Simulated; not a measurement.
# Timings for SnNH6: PBE, CCSD(T) and more

SnNH6 has 8 atoms, and is taken here with a charge of +1 and with spin multiplicity 1. A run at the CCSD(T)/def2-TZVPP level (165 basis functions) needed 2.1 min, on 2 threads of an Intel Xeon at 2.5 GHz. Every run below took under five minutes.

Neighbour distances: Sn–H 1.73 Å, N–H 1.02 to 1.07 Å. No bond of normal length joins NH4 and SnH2, which come within 2.55 Å. Single points, run with an electronic-structure code. Settings: def2-TZVPP (165 functions); core potential. Each run used 2 threads of an Intel Xeon at 2.5 GHz.
- PBE-D4: 9.0 s; energy −272.32152 hartree
- r²SCAN-D4: 14 s; energy −272.44163 hartree
- B3LYP-D4: 12 s; energy −272.48790 hartree
- PBE0-D4: 12 s; energy −272.33800 hartree, HOMO–LUMO gap 4.01 eV
- ωB97M-V: 34 s; energy −272.30560 hartree
- CCSD(T) (5 frozen orbitals): 2.1 min; energy −271.64447 hartree, correlation energy −0.58902 hartree

No ratio to PBE-D4 is drawn for the higher levels, because of possibly different loads on the hosts. A busy host probably lengthened several of these runs.

The CCSD(T) run was launched with `dft run in.yaml --threads 2 --pin off --events-out ev --progress --plain --max-ram 4352MiB`.

Each time is the wall time of a single run on a host shared with other jobs, which makes it rough. The times of the program are those of a development build of December 2026. Unless noted, its times include a search for a lower state from other starts. Results belong to these settings; their convergence is not shown here.
